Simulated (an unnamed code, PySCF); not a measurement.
# The cost of calculations on C2H4BN

C2H4BN (SMILES C#CBN) has 8 atoms, and is taken here as neutral and with spin multiplicity 1. A run at the CCSD(T)/def2-TZVPP level (180 basis functions) took 37 s in the unnamed code, on 2 threads of an Arm Neoverse V1.

Neighbour distances include: C–C 1.21 Å, B–N 1.39 Å, B–C 1.53 Å, N–H 1.00 to 1.01 Å. Single points, run with the unnamed code.

| Method | Basis | Energy (hartree) | Correlation energy (hartree) | HOMO–LUMO gap (eV) | Wall time | Hardware | Notes |
| --- | --- | --- | --- | --- | --- | --- | --- |
| LDA | def2-TZVPP (180 functions) | −156.79682 | – | 4.89 | 0.95 s | 2 threads, Arm Neoverse V1 |  |
| BLYP-D4 | def2-TZVPP (180 functions) | −158.22021 | – | 4.97 | 1.7 s | 2 threads, Arm Neoverse V1 |  |
| B97M-V | def2-TZVPP (180 functions) | −158.27033 | – | 5.52 | 7.0 s | 2 threads, Arm Neoverse V1 |  |
| r²SCAN-D4 | def2-TZVPP (180 functions) | −158.16879 | – | – | 2.6 s | 2 threads, Intel Xeon Platinum 8259CL (Cascade Lake) |  |
| CAM-B3LYP-D4 | def2-TZVPP (180 functions) | −158.18561 | – | 9.63 | 2.4 s | 2 threads, Arm Neoverse V1 |  |
| HSE06-D4 | def2-TZVPP (180 functions) | −158.05949 | – | 6.37 | 2.2 s | 2 threads, Arm Neoverse V1 |  |
| PBE0-D4 | def2-TZVPP (180 functions) | −158.06895 | – | 7.16 | 2.0 s | 2 threads, Arm Neoverse V1 |  |
| B2PLYP | def2-TZVPP (180 functions) | −158.13258 | – | – | 3.7 s | 2 threads, Arm Neoverse V1 | 4 frozen orbitals |
| MP2 | def2-QZVPP (348 functions) | −157.91338 | −0.65211 | – | 13 s | 2 threads, Arm Neoverse V1 | 4 frozen orbitals |
| RPA@PBE | def2-TZVPP (180 functions) | −158.21377 | −0.99565 | – | 3.6 s | 2 threads, Arm Neoverse V1 | 4 frozen orbitals |
| CCSD(T) | def2-TZVPP (180 functions) | −157.91908 | −0.66490 | – | 37 s | 2 threads, Arm Neoverse V1 | 4 frozen orbitals |

On like hardware and at like settings, B2PLYP/def2-TZVPP took about 2.2 times as long as BLYP-D4/def2-TZVPP, RPA@PBE/def2-TZVPP about 2.1 times and CCSD(T)/def2-TZVPP about 21 times. No ratio to BLYP-D4/def2-TZVPP is drawn for r²SCAN-D4/def2-TZVPP or MP2/def2-QZVPP, since the runs differ in hardware or settings.

Another geometry was used too. Neighbour distances include: C–C 1.22 Å, B–N 1.39 Å, B–C 1.54 Å, N–H 1.01 Å. NMR calculations, run with PySCF 2.14.0 (with in-house routines). Settings: pcSseg-2 (200 functions); density fitting. Each one ran with 1 thread of an Arm Neoverse V1.

| Method | Mean C shielding (ppm) | Mean H shielding (ppm) | HOMO–LUMO gap (eV) |
| --- | --- | --- | --- |
| PBE | 80.3 | 27.17 | 4.89 |
| PBE0 | 83.9 | 27.29 | 7.05 |

The CCSD(T)/def2-TZVPP run was launched with `dft run in.yaml --threads 2 --pin off --events-out ev --progress --plain --max-ram 4352MiB`.

Times are wall-clock times, each measured once on a host shared with other jobs, which makes it rough. The unnamed code was a development build of December 2026, and later builds may differ in speed. Unless noted, its times include a search for a lower state from other starts. Results belong to these settings; their convergence is not shown here.
